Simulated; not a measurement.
LiSbHOCl at 2 levels of theory: results, times and hardware

LiSbHOCl has 5 atoms, and is taken here as neutral and with spin multiplicity 1. A run at the r²SCAN-D4/def2-SVP level (72 basis functions) took 10 s, on 2 threads of an Intel Xeon at 2.5 GHz (Skylake/Cascade Lake). Every run below took under a minute.

Neighbour distances include: Sb–Cl 2.37 Å, Sb–O 1.73 Å, Li–Sb 2.67 Å, Li–O 1.81 Å. Single points, computed with an electronic-structure code. Hardware for each run: 2 threads of an Intel Xeon at 2.5 GHz (Skylake/Cascade Lake).

Method     Basis                    Energy (hartree)  Wall time  Notes
r²SCAN-D4  def2-SVP (72 functions)  −783.56596        10 s       no search from other starts; core potential
HF         STO-3G (47 functions)    −6787.69624       3.3 s

No ratio is drawn from the two times, since the runs differ in settings. A busy host probably lengthened the run of HF/STO-3G.

The r²SCAN-D4/def2-SVP run was launched with:
    dft run input.yaml --threads 2 --pin off --max-ram 4350MiB --events-out events.jsonl --progress --plain --runs-dir runs

Times are wall-clock times, each measured once on a host shared with other jobs, which makes it rough. The program was a development build of December 2026, and later builds may differ in speed. Unless noted, its times include a search for a lower state from other starts. The results hold for the settings shown, and need not be converged.
